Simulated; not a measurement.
# How long does PBE0-DH take for C2H9GaSi?

C2H9GaSi has 13 atoms, and is taken here with a charge of +1 and with spin multiplicity 2. A run at the PBE0-DH/def2-TZVPD level (252 basis functions) needed 2.5 min, on 4 threads of an Arm Neoverse V1. Every run below took under five minutes.

Neighbour distances include: Ga–Si 2.42 Å, Si–C 1.88 Å, Ga–H 1.58 Å, Si–H 1.50 Å. Single points, computed with an electronic-structure code. Settings: unrestricted. Each one ran with 4 threads of an Arm Neoverse V1.
- r²SCAN0-D3(BJ)-ATM (aug-cc-pVTZ, 408 functions): 49 s; energy −2295.60140 hartree
- PBE0-DH (def2-TZVPD, 252 functions; 16 frozen orbitals; also forces): 2.5 min; energy −2295.07586 hartree

No ratio is drawn from the two times, since the runs differ in settings.

The PBE0-DH/def2-TZVPD run was launched with `dft run in.yaml --threads 4 --pin off --events-out ev --progress --plain --max-ram 10444MiB`.

Times are wall-clock times, each measured once on a host shared with other jobs, which makes it rough. The times of the program are those of a development build of December 2026. Unless noted, its times include a search for a lower state from other starts. The results hold for the settings shown, and need not be converged.
